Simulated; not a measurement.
# What PBE and HSE06 cost for CoTe

The system is a crystal of composition CoTe. A run at the HSE06 level (2 atoms, 6×6×6 k mesh) needed 2.1 min, on 1 thread of an Intel Xeon 6975P-C (Granite Rapids). Every run below took under five minutes.

Cell: 2 atoms, space group F-43m, edges of 4.008 Å, angles of 60°, 22.76 Å³ per atom. Single points with forces and stress, computed with an electronic-structure code. Each one ran with 1 thread of an Intel Xeon 6975P-C (Granite Rapids).
- PBE (plane waves to 420 eV with PAW; 14×14×14 mesh; spin-polarised; also populations): 26 s; no gap, pressure 0.0 GPa, net moment 0.00 μB
- r²SCAN (plane waves to 500 eV with PAW; 14×14×14 mesh; no spin polarisation): 8.2 s; no gap, pressure −2.0 GPa
- HSE06 (plane waves to 420 eV with PAW; 6×6×6 mesh; spin-polarised; also populations): 2.1 min; no gap, pressure 16.2 GPa, net moment 2.71 μB

No ratio to PBE is drawn for r²SCAN or HSE06, since the runs differ in settings.

The HSE06 run was launched with `dft run input.yaml --threads 1 --pin off --max-ram 2560MiB --backend cpu --events-out ev --progress --plain --runs-dir out`.

Times are wall-clock times, each measured once on a host shared with other jobs, which makes it rough. The program was a development build of December 2026, and later builds may differ in speed. Some runs may not have reached the lowest state. Results belong to these settings; their convergence is not shown here.
